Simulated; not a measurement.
# Timings for C26H26Se4Si2: PBE, PBE0 and more

C26H26Se4Si2 (SMILES C[Si](C)(C)C#Cc1ccc(-c2ccc(-c3ccc(-c4ccc(C#C[Si](C)(C)C)[se]4)[se]3)[se]2)[se]1) has 58 atoms, and is taken here as neutral and with spin multiplicity 1. A run at the PBE0-D4/def2-SVP level (658 basis functions) took 11 s, on one NVIDIA H100 GPU and 2 threads of an AMD EPYC 7R13 (Zen 3), building on an earlier run.

Neighbour distances: C–Se 1.89 to 1.90 Å, Si–C 1.85 to 1.89 Å, C–C 1.24 to 1.44 Å, C–H 1.10 to 1.11 Å. Single points, run with an electronic-structure code. Settings: def2-SVP (658 functions); no search from other starts; density fitting; started from an earlier run. Hardware for each run: one NVIDIA H100 GPU and 2 threads of an AMD EPYC 7R13 (Zen 3).
- PBE-D4 (also forces): 8.5 s; energy −11186.56037 hartree, HOMO–LUMO gap 1.47 eV, dipole 0.31 D
- r²SCAN-D4: 7.5 s; energy −11188.87151 hartree, HOMO–LUMO gap 1.58 eV
- PBE0-D4 (also forces): 11 s; energy −11187.00015 hartree, HOMO–LUMO gap 2.67 eV, dipole 0.57 D

No ratio to PBE-D4 is drawn for r²SCAN-D4 or PBE0-D4, because of different settings or a start from an earlier run.

The PBE0-D4 run was launched with `dft run in.yaml --threads 2 --pin off --events-out ev --progress --plain --max-ram 20480MiB --backend cuda --devices 0, --max-vram 18GiB`.

Times are wall-clock times, each measured once on a host shared with other jobs, which makes it rough. Other jobs may have used the GPU too. The times of the program are those of a development build of December 2026. Results belong to these settings; their convergence is not shown here.
